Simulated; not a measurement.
# What PBE and CCSD(T) cost for CH5FO3Si

CH5FO3Si (SMILES OC(O)(O)[SiH2]F) has 11 atoms, and is taken here as neutral and with spin multiplicity 1. A run at the CCSD(T)/def2-TZVPP level (267 basis functions) finished in 3.1 min, on 4 threads of an Intel Xeon Platinum 8259CL (Cascade Lake). Every run below took under five minutes.

Neighbour distances include: Si–F 1.61 Å, Si–C 1.91 Å, C–O 1.38 to 1.41 Å, Si–H 1.48 Å. Single points, computed with an electronic-structure code. Each one ran with 4 threads of an Intel Xeon Platinum 8259CL (Cascade Lake).

| Method | Basis | Energy (hartree) | Correlation energy (hartree) | HOMO–LUMO gap (eV) | Dipole (D) | Wall time | Notes |
| --- | --- | --- | --- | --- | --- | --- | --- |
| PBE-D4 | def2-TZVPP (267 functions) | −655.83344 | – | 5.73 | 1.31 | 2.8 s | also forces |
| r²SCAN-D4 | def2-TZVPP (267 functions) | −656.16110 | – | 6.45 | 1.28 | 4.6 s | also forces |
| B3LYP-D4 | def2-TZVPP (267 functions) | −656.39215 | – | 7.64 | 1.23 | 5.5 s | also forces |
| PBE0-D4 | def2-TZVPP (267 functions) | −655.86108 | – | 8.08 | – | 3.3 s |  |
| ωB97X-V | def2-TZVPP (267 functions) | −656.19179 | – | 12.55 | – | 8.0 s |  |
| B2PLYP | def2-TZVPP (267 functions) | −656.00691 | – | – | – | 6.0 s | 10 frozen orbitals |
| MP2 | def2-QZVPP (505 functions) | −655.36142 | −1.35899 | – | – | 25 s | 10 frozen orbitals |
| CCSD(T) | def2-TZVPP (267 functions) | −655.29990 | −1.32369 | – | – | 3.1 min | 10 frozen orbitals |

On like hardware and at like settings, r²SCAN-D4/def2-TZVPP took about 1.7 times as long as PBE-D4/def2-TZVPP, and B3LYP-D4/def2-TZVPP about 2.0 times. No ratio to PBE-D4/def2-TZVPP is drawn for the other higher levels, since the runs differ in settings.

The CCSD(T)/def2-TZVPP run was launched with `dft run in.yaml --threads 4 --pin off --events-out ev --progress --plain --max-ram 10444MiB`.

Times are wall-clock times, each measured once on a host shared with other jobs, which makes it rough. The times of the program are those of a development build of December 2026. Unless noted, its times include a search for a lower state from other starts. The results hold for the settings shown, and need not be converged.
